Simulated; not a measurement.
# The cost of calculations on Si3H6

Si3H6 has 9 atoms, and is taken here with a charge of +1 and with spin multiplicity 2. A run at the CCSD(T)/def2-TZVPP level (210 basis functions) needed 6.7 min, on 4 threads of an Intel Xeon at 2.5 GHz, building on an earlier run.

Neighbour distances: Si–Si 2.34 Å, Si–H 1.49 Å. Single points, run with an electronic-structure code. Settings: unrestricted; no search from other starts; started from an earlier run. Each run used 4 threads of an Intel Xeon at 2.5 GHz.
- PBE-D4 (def2-TZVP, 147 functions): 8.0 s; energy −871.29307 hartree
- r²SCAN-D4 (def2-TZVP, 147 functions): 9.5 s; energy −871.66129 hartree
- PBE0-D4 (def2-TZVP, 147 functions): 13 s; energy −871.37793 hartree
- CCSD(T) (def2-TZVPP, 210 functions; 15 frozen orbitals): 6.7 min; energy −870.38640 hartree, correlation energy −0.41423 hartree

No ratio to PBE-D4/def2-TZVP is drawn for r²SCAN-D4/def2-TZVP, PBE0-D4/def2-TZVP or CCSD(T)/def2-TZVPP, because of different settings or a start from an earlier run.

The CCSD(T)/def2-TZVPP run was launched with `dft run in.yaml --threads 4 --pin off --events-out ev --progress --plain --max-ram 3916MiB`.

Each time is the wall time of a single run on a shared host, where other jobs can slow it. The times of the program are those of a development build of December 2026. Results belong to these settings; their convergence is not shown here.
